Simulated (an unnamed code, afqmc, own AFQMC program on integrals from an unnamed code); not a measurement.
ZrICl2 at 8 levels of theory: results, times and hardware

ZrICl2 has 4 atoms, and is taken here as neutral and with spin multiplicity 2.

Neighbour distances: Zr–I 2.70 Å, Zr–Cl 2.33 Å. Single points, computed with the unnamed code. Settings: unrestricted; core potential.

Method   Basis                       Energy (hartree)  Correlation energy (hartree)  Wall time  Hardware                                            Notes
PBE      def2-TZVP (164 functions)   −1265.02007       –                             11 s       2 threads, AMD EPYC 7R13 (Zen 3)
r²SCAN   def2-TZVP (164 functions)   −1265.48051       –                             35 s       2 threads, AMD EPYC 7R13 (Zen 3)
B3LYP    def2-TZVP (164 functions)   −1265.53591       –                             9.0 s      2 threads, AMD EPYC 7R13 (Zen 3)
PBE0     def2-TZVP (164 functions)   −1265.09537       –                             9.0 s      2 threads, AMD EPYC 7R13 (Zen 3)
ωB97M-V  def2-TZVP (164 functions)   −1265.24981       –                             55 s       2 threads, AMD EPYC 7R13 (Zen 3)
B2PLYP   def2-TZVP (164 functions)   −1264.70319       –                             14 s       2 threads, AMD EPYC 7R13 (Zen 3)                    23 frozen orbitals
CCSD(T)  def2-TZVPP (190 functions)  −1263.13430       −0.67183                      11 s       1 × NVIDIA H100 + 2 threads, AMD EPYC 7R13 (Zen 3)  23 frozen orbitals
CCSD(T)  def2-QZVPP (303 functions)  −1263.22935       −0.73713                      22 s       1 × NVIDIA H100 + 2 threads, AMD EPYC 7R13 (Zen 3)  23 frozen orbitals

No ratio to PBE/def2-TZVP is drawn for the higher levels, because of different hardware or settings or searches for a lower state.

The geometry is the same as above. Single point, computed with afqmc (an in-house AFQMC program). Settings: def2-TZVP (164 functions); unrestricted; 25 correlated electrons; integrals made beforehand. AFQMC/CISD (phaseless, with the CISD trial state; statistical error 0.55 millihartree) result: energy −1263.11744 hartree.

Neighbour distances at the start: Zr–I 2.32 Å, Zr–Cl 1.86 to 2.93 Å. Geometry optimisation, run with the unnamed code. Settings: def2-SVP (93 functions); unrestricted; core potential. PBE0 took 12 s on one NVIDIA H100 GPU and 2 threads of an AMD EPYC 7R13 (Zen 3). Result: energy −1264.76347 hartree, dipole 0.13 D.

The AFQMC/CISD/def2-TZVP run was launched with:
    afqmc ham --method phaseless --trial cisd --walkers 400 --populations 10 --least-time 60 --time-step 0.005 --steps-per-block 50 --equilibration-blocks 40 --max-blocks 4000 --target-error 0.0003 --factor-cut 1e-05 --start spin_pure --seed 2934 --release-times 0.24,0.48,0.8,1.2 --release-step 0.04 --release-every 5 --taylor-order 6

Each time is the wall time of a single run on a host shared with other jobs, which makes it rough. Other jobs may have used the GPU too. The times of the unnamed code are those of a development build of December 2026. Unless noted, its times include a search for a lower state from other starts. Results belong to these settings; their convergence is not shown here.
